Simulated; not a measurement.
# How long does PBE0 take for CH6GaInSi?

CH6GaInSi has 10 atoms, and is taken here as neutral and with spin multiplicity 3, which need not be its ground state. A run at the PBE0/def2-TZVPD level (244 basis functions) took 41 s, on 2 threads of an Intel Xeon Platinum 8375C (Ice Lake).

Neighbour distances include: In–C 2.33 Å, Ga–C 1.93 Å, Si–C 1.86 Å, Ga–H 1.58 Å. Single point, run with an electronic-structure code. Settings: def2-TZVPD (244 functions); unrestricted; core potential. PBE0 took 41 s on 2 threads of an Intel Xeon Platinum 8375C (Ice Lake). Result: energy −2445.69689 hartree.

Another geometry was used too. Neighbour distances include: In–C 2.38 Å, Ga–C 2.00 Å, Si–C 1.90 Å, Ga–H 1.60 to 1.61 Å. Single point, computed with an electronic-structure code. Settings: def2-SVP (120 functions); unrestricted; no search from other starts; core potential. r²SCAN-D4 took 5.7 s on 2 threads of an Intel Xeon Platinum 8375C (Ice Lake). Result: energy −2445.72714 hartree.

The PBE0/def2-TZVPD run was launched with `dft run input.yaml --threads 2 --pin off --max-ram 4350MiB --events-out events.jsonl --progress --plain --runs-dir runs`.

Times are wall-clock times, each measured once on a shared host, where other jobs can slow it. The times of the program are those of a development build of December 2026. Unless noted, its times include a search for a lower state from other starts. Results belong to these settings; their convergence is not shown here.
